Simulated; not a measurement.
# The cost of calculations on MgGaNO

MgGaNO (SMILES [Mg]1[N]2[Ga]<-[O]12) has 4 atoms, and is taken here as neutral and with spin multiplicity 3, which need not be its ground state. A run at the CCSD(T)/def2-TZVPP level (142 basis functions) took 2.6 min, on 1 thread of an Intel Xeon 6975P-C (Granite Rapids). Every run below took under five minutes.

Neighbour distances include: Ga–O 2.12 Å, Ga–N 2.02 Å, Mg–O 2.03 Å, Mg–N 2.04 Å. Single points, computed with an electronic-structure code. Settings: unrestricted. Each one ran with 1 thread of an Intel Xeon 6975P-C (Granite Rapids).

| Method | Basis | Energy (hartree) | Correlation energy (hartree) | Dipole (D) | Wall time | Notes |
| --- | --- | --- | --- | --- | --- | --- |
| PBE0 | def2-TZVPD (166 functions) | −2254.40960 | – | 1.20 | 8.1 s | also forces |
| CCSD(T) | def2-TZVPP (142 functions) | −2253.02421 | −0.83697 | – | 2.6 min | 12 frozen orbitals |

No cost ratio is given, since the runs differ in settings.

Another geometry was used too. Neighbour distances include: Ga–O 2.02 Å, Ga–N 1.99 Å, Mg–O 2.02 Å, Mg–N 1.98 Å. Single point, computed with an electronic-structure code. Settings: def2-SVP (78 functions); unrestricted; no search from other starts. r²SCAN-D4 took 2.3 s on 1 thread of an Intel Xeon 6975P-C (Granite Rapids). Result: energy −2254.33731 hartree.

The CCSD(T)/def2-TZVPP run was launched with `dft run input.yaml --threads 1 --pin off --max-ram 2610MiB --events-out events.jsonl --progress --plain --runs-dir runs`.

Each time is the wall time of a single run on a host shared with other jobs, which makes it rough. The program was a development build of December 2026, and later builds may differ in speed. Unless noted, its times include a search for a lower state from other starts. The results hold for the settings shown, and need not be converged.
